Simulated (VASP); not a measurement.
# The cost of calculations on TlGa

The system is a crystal of composition TlGa. A run at the PBE0 level (2 atoms, 4×4×4 k mesh) took 8.5 min in VASP, with 1 MPI rank on an Intel Xeon. Every run below took under ten minutes.

Cell: 2 atoms, space group Fm-3m, edges of 4.278 Å, angles of 60°, 27.68 Å³ per atom. Single points, run with VASP 6.6.1. Settings: no spin polarisation.

| Method | Basis | k mesh | Gap (eV) | Pressure (GPa) | Wall time | Hardware | Notes |
| --- | --- | --- | --- | --- | --- | --- | --- |
| PBE | PAW (Ga_d, Tl_d), 500 eV | 6×6×6 | none | −0.8 | 24 s | 1 MPI rank, Intel Xeon Platinum 8259CL (Cascade Lake) |  |
| r²SCAN | PAW (Ga_d, Tl_d), 520 eV | 8×8×8 | none | −2.5 | 63 s | 1 MPI rank, Intel Xeon Platinum 8375C (Ice Lake) |  |
| PBE0 | PAW (Ga_d, Tl_d), 400 eV | 4×4×4 | none | −2.7 | 8.5 min | 1 MPI rank, Intel Xeon | also fields on a grid |

No ratio to PBE is drawn for r²SCAN or PBE0, since the runs differ in hardware and settings. The time of PBE0 includes a first step with PBE, which took 5.0 s.

The starting cell is the same as above. Relaxations of cell and atoms, run with VASP 6.6.1. Settings: no spin polarisation.

| Method | Basis | k mesh | Relaxed volume (Å³/atom) | Gap (eV) | Wall time | Hardware |
| --- | --- | --- | --- | --- | --- | --- |
| PBE | PAW (Ga_d, Tl_d), 500 eV | 16×16×16 | 26.96 | none | 72 s | 1 MPI rank, Intel Xeon 6975P-C (Granite Rapids) |
| r²SCAN | PAW (Ga_d, Tl_d), 600 eV | 8×8×8 | 25.45 | none | 4.7 min | 1 MPI rank, Intel Xeon Platinum 8375C (Ice Lake) |

No cost ratio is given, since the runs differ in hardware and settings.

Each step of the PBE0 run was launched with `mpirun -np 1 vasp_std > vasp.out`.

Times are wall-clock times, each measured once on a host shared with other jobs, which makes it rough. The 4×4×4 mesh is coarse, and a denser one would cost more. Results belong to these settings; their convergence is not shown here.
